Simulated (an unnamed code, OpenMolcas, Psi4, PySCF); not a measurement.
# How long does CCSD(T) take for CH5Sb?

CH5Sb has 7 atoms, and is taken here as neutral and with spin multiplicity 1. A run at the CCSD(T)/def2-TZVPD level (138 basis functions) needed 10 s in the unnamed code, on 4 threads of an Arm Neoverse V1, building on an earlier run.

Neighbour distances: C–Sb 2.16 Å, Sb–H 1.71 Å, C–H 1.09 Å. Single points, computed with the unnamed code. Settings: no search from other starts. Hardware for each run: 4 threads of an Arm Neoverse V1.

| Method | Basis | Energy (hartree) | Correlation energy (hartree) | HOMO–LUMO gap (eV) | Wall time | Notes |
| --- | --- | --- | --- | --- | --- | --- |
| LDA | def2-TZVP (111 functions) | −280.58052 | – | 5.07 | 0.40 s | core potential; started from an earlier run |
| PBE-D4 | def2-TZVP (111 functions) | −281.29551 | – | 5.09 | 0.55 s | core potential; started from an earlier run |
| B97M-V | def2-TZVP (111 functions) | −281.36186 | – | 5.38 | 2.6 s | core potential; started from an earlier run |
| r²SCAN-D4 | def2-TZVP (111 functions) | −281.42762 | – | 5.64 | 1.2 s | core potential; started from an earlier run |
| HF | STO-3G (37 functions) | −6291.66805 | – | 15.76 | 0.15 s |  |
| CAM-B3LYP-D4 | def2-TZVP (111 functions) | −281.32749 | – | 8.95 | 0.80 s | core potential; started from an earlier run |
| ωB97M-V | def2-TZVP (111 functions) | −281.28372 | – | 10.47 | 2.6 s | core potential; started from an earlier run |
| ωB97X-V | def2-TZVP (111 functions) | −281.33001 | – | 10.86 | 2.3 s | core potential; started from an earlier run |
| B2PLYP | def2-TZVP (111 functions) | −281.10305 | – | – | 1.3 s | 5 frozen orbitals; core potential; started from an earlier run |
| MP2 | def2-TZVP (111 functions) | −280.56086 | −0.52852 | – | 0.55 s | 5 frozen orbitals; core potential; started from an earlier run |
| RPA@PBE | def2-TZVP (111 functions) | −280.82127 | −0.81685 | – | 1.2 s | 5 frozen orbitals; core potential; started from an earlier run |
| CCSD(T) | def2-TZVPD (138 functions) | −280.60349 | −0.57085 | – | 10 s | 5 frozen orbitals; core potential; started from an earlier run |

No ratio to PBE-D4/def2-TZVP is drawn for the higher levels, because of different settings or a start from an earlier run.

Another geometry was used too. Neighbour distances: C–Sb 2.16 Å, Sb–H 1.70 Å, C–H 1.08 Å. Single points, computed with Psi4 1.11. Settings: core potential. Each one ran with 1 thread of an Intel Xeon 6975P-C (Granite Rapids).

| Method | Basis | Energy (hartree) | Correlation energy (hartree) | HOMO–LUMO gap (eV) | Dipole (D) | Notes |
| --- | --- | --- | --- | --- | --- | --- |
| PBE0 | def2-SVP (65 functions) | −281.25758 | – | 7.16 | 0.68 |  |
| MP2 | def2-SVPD (92 functions) | −280.27161 | −0.29410 | – | – | 5 frozen orbitals |
| CCSD(T) | def2-SVP (65 functions) | −280.29905 | −0.32305 | – | – | 5 frozen orbitals |

No ratio to PBE0/def2-SVP is drawn for MP2/def2-SVPD or CCSD(T)/def2-SVP, since the runs differ in settings.

Neighbour distances: C–Sb 2.16 Å, Sb–H 1.71 Å, C–H 1.09 Å. Single points, run with PySCF 2.14.0. Settings: core potential. Hardware for each run: 1 thread of an Arm Neoverse V1.

| Method | Basis | Energy (hartree) | Correlation energy (hartree) | HOMO–LUMO gap (eV) | Dipole (D) | Notes |
| --- | --- | --- | --- | --- | --- | --- |
| PBE | def2-TZVP (111 functions) | −281.29153 | – | 5.09 | 0.76 | also forces |
| HF | def2-SVP (65 functions) | −279.97705 | – | 12.24 | 0.73 | also forces |
| B3LYP | def2-TZVP (111 functions) | −281.45255 | – | 6.42 | 0.73 | also forces |
| CCSD | def2-SVP (65 functions) | −280.29120 | −0.31416 | – | – | 5 frozen orbitals |

At the same numerical settings on the same kind of machine, B3LYP/def2-TZVP took about as long as PBE/def2-TZVP. No ratio to PBE/def2-TZVP is drawn for CCSD/def2-SVP, since the runs differ in settings.

The geometry is the same as just above. Single points, run with OpenMolcas 26.06. Settings: core potential. Hardware for each run: 1 thread of an Arm Neoverse V2.

| Method | Basis | Energy (hartree) | Correlation energy (hartree) | HOMO–LUMO gap (eV) | Dipole (D) | Notes |
| --- | --- | --- | --- | --- | --- | --- |
| PBE | def2-TZVP (111 functions) | −281.29152 | – | 5.09 | 0.76 | also forces |
| HF | def2-SVP (65 functions) | −279.97705 | – | 12.24 | 0.73 | also forces |
| B3LYP | def2-TZVP (111 functions) | −281.45254 | – | 6.42 | 0.73 | also forces |
| CCSD | def2-SVP (65 functions) | −280.29120 | −0.31416 | – | – | 5 frozen orbitals |

With matching settings and hardware, B3LYP/def2-TZVP took about as long as PBE/def2-TZVP. No ratio to PBE/def2-TZVP is drawn for CCSD/def2-SVP, since the runs differ in settings.

The CCSD(T)/def2-TZVPD run was launched with `dft run in.yaml --threads 4 --pin off --events-out ev --progress --plain --max-ram 3916MiB`.

Times are wall-clock times, each measured once on a host shared with other jobs, which makes it rough. The times of the unnamed code are those of a development build of December 2026. The results hold for the settings shown, and need not be converged.
